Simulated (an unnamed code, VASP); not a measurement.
# TaP at 8 levels of theory: results, times and hardware

The system is a crystal of composition TaP. A run at the G₀W₀@PBE level (4 atoms, 3×3×4 k mesh) finished in 3.2 min in the unnamed code, on 4 threads of an AMD EPYC 7R43 (Zen 3).

Cell: 4 atoms, space group I4_1md, edges of 6.167 Å, angles of 148.7°, 148.7° and 44.8°, 15.76 Å³ per atom. Single points, run with the unnamed code. Settings: no spin polarisation.

| Method | Basis | k mesh | Gap (eV) | Pressure (GPa) | Largest force (eV/Å) | Wall time | Hardware | Notes |
| --- | --- | --- | --- | --- | --- | --- | --- | --- |
| PBE | all-electron LAPW | 7×7×7 | 0.02 | 1.7 | 0.013 | 52 s | 2 threads, Intel Xeon at 2.5 GHz (Skylake/Cascade Lake) | also forces and stress |
| r²SCAN | PAW, 500 eV | 11×11×11 | none | −0.3 | 0.007 | 59 s | 1 thread, Intel Xeon at 2.3 GHz | also forces, stress and bands on a path |
| B3LYP | PAW, 420 eV | 6×6×6 | – | 5.6 | 0.021 | 9.6 min | 2 threads, AMD EPYC 9R14 (Zen 4) | also forces, stress and bands on a path |
| HSE06 | PAW, 420 eV | 6×6×6 | – | −2.1 | 0.013 | 9.4 min | 2 threads, AMD EPYC 9R14 (Zen 4) | also forces, stress and bands on a path |
| HSE06 | PAW, 420 eV | 8×8×8 | none | −2.3 | 0.004 | 4.5 min | 1 × NVIDIA H100 + 2 threads, AMD EPYC 7R13 (Zen 3) | also forces, stress and bands on a path |
| PBE0 | PAW, 420 eV | 6×6×6 | – | −2.3 | 0.026 | 7.2 min | 2 threads, Intel Xeon 6975P-C (Granite Rapids) | also forces, stress and bands on a path |
| G₀W₀@PBE | PAW, 500 eV | 3×3×4 | 0.70 | – | – | 3.2 min | 4 threads, AMD EPYC 7R43 (Zen 3) | 236 empty bands; screening to 220 eV; contour deformation |

No ratio to PBE is drawn for the higher levels, since the runs differ in hardware and settings. The 0.70 eV of G₀W₀@PBE is a quasiparticle gap; its starting point has 0.57 eV.

The cell is the same as above. Single points, run with VASP 6.6.1. Settings: no spin polarisation.

| Method | Basis | k mesh | Gap (eV) | Pressure (GPa) | Notes |
| --- | --- | --- | --- | --- | --- |
| PBE | PAW (P_GW, Ta_sv_GW), 450 eV | 5×5×5 | 0.18 | 1.3 | also forces, stress and fields on a grid |
| TB-mBJ | PAW (P, Ta_pv), 520 eV | 11×11×11 | none | – | also bands on a path |
| G₀W₀@PBE | PAW (P_GW, Ta_sv_GW), 450 eV | 5×5×5 | 0.35 | – | 161 bands; screening to 100 eV; PRECFOCK = Fast |

The 0.35 eV of G₀W₀@PBE is a quasiparticle gap; its starting point has 0.18 eV.

Starting cell: 4 atoms, space group I4_1md, edges of 6.167 Å, angles of 148.7°, 148.7° and 44.8°, 15.76 Å³ per atom. Relaxations of cell and atoms, computed with the unnamed code. Settings: no spin polarisation.

| Method | Basis | k mesh | Relaxed volume (Å³/atom) | Gap (eV) | Wall time | Hardware | Notes |
| --- | --- | --- | --- | --- | --- | --- | --- |
| PBEsol | PAW, 420 eV | 24×24×24 | 15.44 | none | 17 min | 1 thread, Intel Xeon at 2.7 GHz | also fields on a grid |
| r²SCAN | PAW, 500 eV | 18×18×18 | 15.73 | none | 8.5 min | 1 thread, Arm Neoverse V2 |  |

No ratio is drawn from the two times, since the runs differ in hardware and settings.

The G₀W₀@PBE (unnamed code) run was launched with `dft run input.yaml --threads 4 --pin off --max-ram 14336MiB --backend cpu --events-out ev --progress --plain --runs-dir out`.

Each time is the wall time of a single run on a shared host, where other jobs can slow it. Other jobs may have used the GPU too. The unnamed code was a development build of December 2026, and later builds may differ in speed. Gaps are read on the k mesh, which can miss the band edges. The results hold for the settings shown, and need not be converged.
